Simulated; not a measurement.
# CuGaSe2: results and run times by method

The system is a periodic cell of composition CuGaSe2. A run at the HSE06 level (64 atoms, 1×1×1 k mesh) needed 85 s, on one NVIDIA H100 GPU and 4 threads of an AMD EPYC 7R13 (Zen 3).

Cell: 64 atoms, edges of 11.140, 11.140 and 11.074 Å, angles of 90°, 21.47 Å³ per atom. Single points with forces, populations and analysis of states, run with an electronic-structure code. Settings: a 1×1×1 k mesh; no spin polarisation. Each run used one NVIDIA H100 GPU and 4 threads of an AMD EPYC 7R13 (Zen 3).

| Method | Basis | Gap (eV) | Largest force (eV/Å) | Wall time |
| --- | --- | --- | --- | --- |
| r²SCAN | PAW, 500 eV | 0.57 | 0.403 | 10 s |
| HSE06 | PAW, 420 eV | 1.39 | 0.618 | 85 s |

No ratio is drawn from the two times, since the runs differ in settings.

The HSE06 run was launched with `dft run in.yaml --threads 4 --pin off --max-ram 42750MiB --runs-dir r --events-out ev --progress --plain --backend cuda --devices 0, --max-vram 37GiB`.

Times are wall-clock times, each measured once on a shared host, where other jobs can slow it. Other jobs may have used the GPU too. The program was a development build of December 2026, and later builds may differ in speed. Gaps are read on the k mesh, which can miss the band edges. The results hold for the settings shown, and need not be converged.
